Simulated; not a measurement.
# What r²SCAN and PBE0 cost for C2H2Ga

C2H2Ga (SMILES [C-]#[C][GaH2]) has 5 atoms, and is taken here with a charge of −1 and with spin multiplicity 3, which need not be its ground state. A run at the PBE0/def2-TZVPD level (146 basis functions) took 46 s, on 2 threads of an Arm Neoverse V1. Every run below took under a minute.

Neighbour distances: Ga–C 1.86 Å, C–C 1.26 Å, Ga–H 1.60 Å. Single point, run with an electronic-structure code. Settings: def2-TZVPD (146 functions); unrestricted. PBE0 took 46 s on 2 threads of an Arm Neoverse V1. Result: energy −2001.75811 hartree.

Another geometry was used too. Neighbour distances: Ga–C 1.85 Å, C–C 1.27 Å, Ga–H 1.59 Å. Single point, run with an electronic-structure code. Settings: def2-SVPD (94 functions); unrestricted; no search from other starts. r²SCAN-D4 took 4.8 s on 2 threads of an Arm Neoverse V1. Result: energy −2001.73555 hartree.

The PBE0/def2-TZVPD run was launched with `dft run input.yaml --threads 2 --pin off --max-ram 4350MiB --events-out events.jsonl --progress --plain --runs-dir runs`.

Times are wall-clock times, each measured once on a shared host, where other jobs can slow it. The program was a development build of December 2026, and later builds may differ in speed. Unless noted, its times include a search for a lower state from other starts. The results hold for the settings shown, and need not be converged.
